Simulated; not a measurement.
# Timings for C3H5InS: r²SCAN and r²SCAN0

C3H5InS has 10 atoms, and is taken here with a charge of +1 and with spin multiplicity 2. A run at the r²SCAN0-D4/x2c-TZVPPall level (265 basis functions) took 36 s, on 4 threads of an Arm Neoverse V2.

Neighbour distances include: In–C 2.10 to 2.14 Å, C–S 1.67 Å, C–C 1.22 Å, In–H 1.72 Å. Single point with forces, computed with an electronic-structure code. Settings: def2-SVPD (159 functions); unrestricted; no search from other starts; core potential. r²SCAN-D3(BJ) took 7.0 s on 4 threads of an Arm Neoverse V2. Result: energy −705.01137 hartree.

Another geometry was used too. Neighbour distances include: In–C 2.20 to 2.25 Å, C–S 1.76 Å, C–C 1.28 Å, In–H 1.80 Å. The geometry need not be a minimum. Single point, run with an electronic-structure code. Settings: x2c-TZVPPall (265 functions); unrestricted. r²SCAN0-D4 took 36 s on 4 threads of an Arm Neoverse V2. Result: energy −6397.21675 hartree.

The r²SCAN0-D4/x2c-TZVPPall run was launched with `dft run in.yaml --threads 4 --pin off --events-out ev --progress --plain --max-ram 10444MiB`.

Times are wall-clock times, each measured once on a shared host, where other jobs can slow it. The times of the program are those of a development build of December 2026. Unless noted, its times include a search for a lower state from other starts. The results hold for the settings shown, and need not be converged.
